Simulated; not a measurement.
# How long does HSE06 take for Hf32O63Br?

The system is a supercell of composition Hf32O63Br with a charge of +1 per cell. A run at the HSE06 level (96 atoms, 1×1×1 shifted k mesh) needed 53 s, on one NVIDIA GB200 GPU and 8 threads of an Arm Neoverse V2. Every run below took under a minute.

Cell: 96 atoms, edges of 10.192, 10.353 and 10.541 Å, angles of 90°, 99.6° and 90°, 11.42 Å³ per atom. Single point with forces, populations and analysis of states, computed with an electronic-structure code. Settings: plane waves to 420 eV with PAW; a 1×1×1 shifted k mesh; no spin polarisation; symmetry off. HSE06 took 53 s on one NVIDIA GB200 GPU and 8 threads of an Arm Neoverse V2. Result: gap 5.64 eV, largest force 0.200 eV/Å.

Starting cell: 96 atoms, edges of 10.192, 10.353 and 10.541 Å, angles of 90°, 99.6° and 90°, 11.42 Å³ per atom. Its atoms' positions may differ from those above. Relaxation of the atoms, run with an electronic-structure code. Further output: populations. Settings: plane waves to 420 eV with PAW; a 1×1×1 shifted k mesh; no spin polarisation; symmetry off. PBEsol took 8.8 s on one NVIDIA GB200 GPU and 8 threads of an Arm Neoverse V2. Result: gap 4.03 eV.

The HSE06 run was launched with `dft run in.yaml --threads 8 --pin off --max-ram 118750MiB --runs-dir r --events-out ev --progress --plain --backend cuda --devices 0, --max-vram 170GiB`.

Times are wall-clock times, each measured once on a host shared with other jobs, which makes it rough. Other jobs may have used the GPU too. The program was a development build of December 2026, and later builds may differ in speed. Gaps lie between the cell's highest filled and lowest empty level on the k mesh. Results belong to these settings; their convergence is not shown here.
